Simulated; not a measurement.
# The cost of calculations on Sn6

Sn6 has 6 atoms, and is taken here with a charge of +1 and with spin multiplicity 2. A run at the PBE0-D4/def2-TZVP level (300 basis functions) finished in 12 s, on one NVIDIA H100 GPU and 2 threads of an AMD EPYC 7R13 (Zen 3). Every run below took under a minute.

Neighbour distances: Sn–Sn 2.93 to 3.43 Å. Single points, run with an electronic-structure code. Settings: def2-TZVP (300 functions); unrestricted; no search from other starts; core potential. Each run used one NVIDIA H100 GPU and 2 threads of an AMD EPYC 7R13 (Zen 3).
- PBE-D4 (started from an earlier run): 9.5 s; energy −1285.84888 hartree
- revPBE-D4 (started from an earlier run): 12 s; energy −1286.13672 hartree
- PBE0-D4: 12 s; energy −1285.86862 hartree

No ratio to PBE-D4 is drawn for PBE0-D4, since the runs differ in settings.

The PBE0-D4 run was launched with `dft run in.yaml --threads 2 --pin off --events-out ev --progress --plain --max-ram 32768MiB --backend cuda --devices 0, --max-vram 18GiB`.

Each time is the wall time of a single run on a host shared with other jobs, which makes it rough. Other jobs may have used the GPU too. The times of the program are those of a development build of December 2026. The results hold for the settings shown, and need not be converged.
